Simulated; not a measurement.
# Timings for CH6AlClSi2: PBE0, CCSD(T) and more

CH6AlClSi2 has 11 atoms, and is taken here as neutral and with spin multiplicity 1. A run at the CCSD(T)/def2-SVP level (116 basis functions) took 11 s, on 2 threads of an Arm Neoverse V1. Every run below took under a minute.

Neighbour distances include: Al–Cl 2.11 Å, Si–Si 2.38 Å, Al–Si 2.43 to 2.85 Å, Si–C 1.90 Å. Single points, run with an electronic-structure code. Each run used 2 threads of an Arm Neoverse V1.

| Method | Basis | Energy (hartree) | Correlation energy (hartree) | HOMO–LUMO gap (eV) | Dipole (D) | Wall time | Notes |
| --- | --- | --- | --- | --- | --- | --- | --- |
| PBE0 | def2-SVPD (167 functions) | −1322.42102 | – | 5.09 | 1.25 | 8.7 s | also forces |
| MP2 | def2-TZVPP (283 functions) | −1321.44037 | −0.67620 | – | – | 11 s | 21 frozen orbitals |
| CCSD(T) | def2-SVP (116 functions) | −1320.88493 | −0.60891 | – | – | 11 s | 21 frozen orbitals |

No ratio to PBE0/def2-SVPD is drawn for MP2/def2-TZVPP or CCSD(T)/def2-SVP, since the runs differ in settings.

The CCSD(T)/def2-SVP run was launched with `dft run input.yaml --threads 2 --pin off --max-ram 4350MiB --events-out events.jsonl --progress --plain --runs-dir runs`.

Each time is the wall time of a single run on a shared host, where other jobs can slow it. The times of the program are those of a development build of December 2026. Unless noted, its times include a search for a lower state from other starts. Results belong to these settings; their convergence is not shown here.
